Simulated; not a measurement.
# Cu2In2Se4 at 3 levels of theory: results, times and hardware

Cu2In2Se4 has 8 atoms, and is taken here as neutral and with spin multiplicity 1. A run at the PBE0-D4/def2-TZVP level (382 basis functions) took 14 s, on 4 threads of an AMD EPYC 9R45 (Zen 5), building on an earlier run.

Neighbour distances include: In–Se 2.82 to 3.10 Å, Cu–In 2.87 Å, Se–Se 2.55 to 2.60 Å, Cu–Se 2.27 to 2.42 Å. Single points, computed with an electronic-structure code. Settings: def2-TZVP (382 functions); no search from other starts; core potential; started from an earlier run. Each run used 4 threads of an AMD EPYC 9R45 (Zen 5).

| Method | Energy (hartree) | HOMO–LUMO gap (eV) | Dipole (D) | Wall time | Notes |
| --- | --- | --- | --- | --- | --- |
| PBE-D4 | −13266.01214 | 0.85 | 0.41 | 6.0 s | also forces |
| r²SCAN-D4 | −13267.96795 | 1.00 | – | 8.5 s |  |
| PBE0-D4 | −13266.26867 | 2.26 | – | 14 s |  |

No ratio to PBE-D4 is drawn for r²SCAN-D4 or PBE0-D4, since the runs differ in settings.

The PBE0-D4 run was launched with `dft run in.yaml --threads 4 --pin off --events-out ev --progress --plain --max-ram 6963MiB`.

Each time is the wall time of a single run on a host shared with other jobs, which makes it rough. The program was a development build of December 2026, and later builds may differ in speed. Results belong to these settings; their convergence is not shown here.
